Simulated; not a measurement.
# Timings for CH4AlPSi: HF and r²SCAN

CH4AlPSi (SMILES [CH2]1[AlH][SiH]=P1) has 8 atoms, and is taken here as neutral and with spin multiplicity 1. A run at the r²SCAN-D4/def2-SVP level (88 basis functions) finished in 1.4 s, on 1 thread of an Intel Xeon 6975P-C (Granite Rapids). Every run below took under ten seconds.

Neighbour distances include: Si–P 2.16 Å, Al–Si 2.41 Å, C–P 1.89 Å, Al–C 2.00 Å. Single points, run with an electronic-structure code. Each run used 1 thread of an Intel Xeon 6975P-C (Granite Rapids).

| Method | Basis | Energy (hartree) | Wall time | Notes |
| --- | --- | --- | --- | --- |
| r²SCAN-D4 | def2-SVP (88 functions) | −913.33781 | 1.4 s | no search from other starts |
| HF | STO-3G (36 functions) | −901.15570 | 0.16 s |  |

No cost ratio is given, since the runs differ in settings.

The r²SCAN-D4/def2-SVP run was launched with `dft run input.yaml --threads 1 --pin off --max-ram 2610MiB --events-out events.jsonl --progress --plain --runs-dir runs`.

Times are wall-clock times, each measured once on a host shared with other jobs, which makes it rough. The times of the program are those of a development build of December 2026. Unless noted, its times include a search for a lower state from other starts. The results hold for the settings shown, and need not be converged.
